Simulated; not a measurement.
# Timings for Si3NH9O: PBE, CCSD(T) and more

Si3NH9O (SMILES N[SiH2][SiH](O)[SiH3]) has 14 atoms, and is taken here as neutral and with spin multiplicity 1. A run at the CCSD(T)/def2-SVP level (127 basis functions) took 7.5 s, on 2 threads of an Intel Xeon 6975P-C (Granite Rapids).

Neighbour distances at the start include: Si–Si 2.31 to 2.32 Å, Si–O 1.73 Å, Si–N 1.71 Å, Si–H 1.44 to 1.51 Å. Geometry optimisations, run with an electronic-structure code. Settings: def2-SVP (127 functions).
- PBE: 81 s on 2 threads of an Arm Neoverse V2; energy −1002.92737 hartree, dipole 2.97 D
- B3LYP: 90 s on 2 threads of an Intel Xeon 6975P-C (Granite Rapids); energy −1003.60221 hartree, dipole 2.85 D

No cost ratio is given, since the runs differ in hardware and settings.

Another geometry was used too. Neighbour distances include: Si–Si 2.34 to 2.35 Å, Si–O 1.69 Å, Si–N 1.74 Å, Si–H 1.50 to 1.51 Å. Single points, computed with an electronic-structure code. Hardware for each run: 2 threads of an Intel Xeon 6975P-C (Granite Rapids).
- MP2 (def2-TZVPP, 314 functions; 17 frozen orbitals): 9.0 s; energy −1002.33955 hartree, correlation energy −0.83392 hartree
- CCSD(T) (def2-SVP, 127 functions; 17 frozen orbitals): 7.5 s; energy −1001.77283 hartree, correlation energy −0.74884 hartree

No ratio is drawn from the two times, since the runs differ in settings.

Another geometry was used too. Neighbour distances include: Si–Si 2.31 to 2.32 Å, Si–O 1.65 Å, Si–N 1.73 Å, Si–H 1.46 to 1.49 Å. Single point, run with an electronic-structure code. Settings: def2-SVP (127 functions); no search from other starts. r²SCAN-D4 took 1.8 s on 2 threads of an Intel Xeon 6975P-C (Granite Rapids). Result: energy −1003.38174 hartree, HOMO–LUMO gap 4.57 eV.

The CCSD(T)/def2-SVP run was launched with `dft run input.yaml --threads 2 --pin off --max-ram 5220MiB --events-out events.jsonl --progress --plain --runs-dir runs`.

Times are wall-clock times, each measured once on a host shared with other jobs, which makes it rough. The program was a development build of December 2026, and later builds may differ in speed. Unless noted, its times include a search for a lower state from other starts. Results belong to these settings; their convergence is not shown here.
